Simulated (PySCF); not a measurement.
# C5H9F3O at 3 levels of theory: results, times and hardware

C5H9F3O (SMILES COCCCC(F)(F)F) has 18 atoms, and is taken here as neutral and with spin multiplicity 1. An NMR calculation at the PBE0/pcSseg-1 level (198 basis functions) took 38 s in PySCF, on 1 thread of an Arm Neoverse V2.

Neighbour distances: C–F 1.34 Å, C–O 1.40 to 1.41 Å, C–C 1.51 to 1.53 Å, C–H 1.09 to 1.10 Å. NMR calculations, computed with PySCF 2.14.0 (with in-house routines). Settings: density fitting.
- PW91 (pcSseg-0, 99 functions): 13 s on 1 thread of an Arm Neoverse V2; mean C shielding 116.7 ppm, mean H shielding 29.96 ppm, HOMO–LUMO gap 6.81 eV
- PBE0 (pcSseg-1, 198 functions; also field gradients and fields on a grid): 38 s on 1 thread of an Arm Neoverse V2; mean C shielding 120.9 ppm, mean H shielding 28.81 ppm, HOMO–LUMO gap 9.03 eV
- ωB97X (MINI, 54 functions; also field gradients and fields on a grid): 13 s on 1 thread of an AMD EPYC 7B13 (Zen 3); mean C shielding 172.8 ppm, mean H shielding 28.43 ppm, HOMO–LUMO gap 16.39 eV

No ratio to PW91/pcSseg-0 is drawn for PBE0/pcSseg-1 or ωB97X/MINI, since the runs differ in hardware or settings.

Times are wall-clock times, each measured once on a host shared with other jobs, which makes it rough. The results hold for the settings shown, and need not be converged.
